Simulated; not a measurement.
# What PBE and CCSDT(Q) cost for SiP2H

SiP2H has 4 atoms, and is taken here with a charge of +1 and with spin multiplicity 3, which need not be its ground state. A run at the CCSDT(Q)/cc-pVDZ level (59 basis functions) took 2.3 min, on 1 thread of an Arm Neoverse V1. Every run below took under five minutes.

Neighbour distances: P–P 2.06 Å, Si–P 2.19 Å, P–H 1.43 Å. Single points, run with an electronic-structure code. Each one ran with 1 thread of an Arm Neoverse V1.

| Method | Basis | Energy (hartree) | Correlation energy (hartree) | Wall time | Notes |
| --- | --- | --- | --- | --- | --- |
| PBE | cc-pVDZ (59 functions) | −971.96039 | – | 9.5 s | unrestricted |
| B97M-V | cc-pVDZ (59 functions) | −972.17127 | – | 45 s | unrestricted |
| r²SCAN | cc-pVDZ (59 functions) | −972.33400 | – | 28 s | unrestricted; also forces |
| HF | cc-pVDZ (59 functions) | −970.64356 | – | 6.0 s | unrestricted |
| B3LYP | cc-pVDZ (59 functions) | −972.46653 | – | 4.4 s | unrestricted |
| PBE0 | cc-pVDZ (59 functions) | −972.03249 | – | 5.5 s | unrestricted; also forces |
| ωB97M-V | cc-pVDZ (59 functions) | −972.34928 | – | 21 s | unrestricted; also forces |
| B2PLYP | cc-pVDZ (59 functions) | −972.02420 | – | 14 s | 15 frozen orbitals; unrestricted |
| MP2 | cc-pVDZ (59 functions) | −970.89440 | −0.25084 | 7.0 s | 15 frozen orbitals; unrestricted |
| RPA@PBE | cc-pVDZ (59 functions) | −971.11441 | −0.51728 | 18 s | 15 frozen orbitals; unrestricted |
| MRCISD+Q(6,6) | STO-3G (28 functions) | −959.89311 | – | 0.84 s | frozen core; restricted open-shell; no search from other starts |
| CCSD | cc-pVDZ (59 functions) | −970.95220 | −0.30864 | 41 s | 15 frozen orbitals; unrestricted |
| CCSD(T) | cc-pVDZ (59 functions) | −970.96941 | −0.32585 | 48 s | 15 frozen orbitals; unrestricted; also forces |
| CCSDT(Q) | cc-pVDZ (59 functions) | −970.97496 | −0.33139 | 2.3 min | 15 frozen orbitals; unrestricted |

No ratio to PBE/cc-pVDZ is drawn for the higher levels, because of different settings or searches for a lower state. ⟨S²⟩ of the unrestricted determinant reaches 2.43, against 2.00 for a pure spin state. CCSDT(Q)/cc-pVDZ lies 5.55 millihartree below CCSD(T)/cc-pVDZ. The T1 diagnostic reaches 0.066, so coupled cluster is less dependable here than usual.

The CCSDT(Q)/cc-pVDZ run was launched with `dft run in.yaml --threads 1 --pin off --events-out ev --progress --plain --max-ram 2393MiB`.

Times are wall-clock times, each measured once on a host shared with other jobs, which makes it rough. The program was a development build of December 2026, and later builds may differ in speed. Unless noted, its times include a search for a lower state from other starts. Results belong to these settings; their convergence is not shown here.
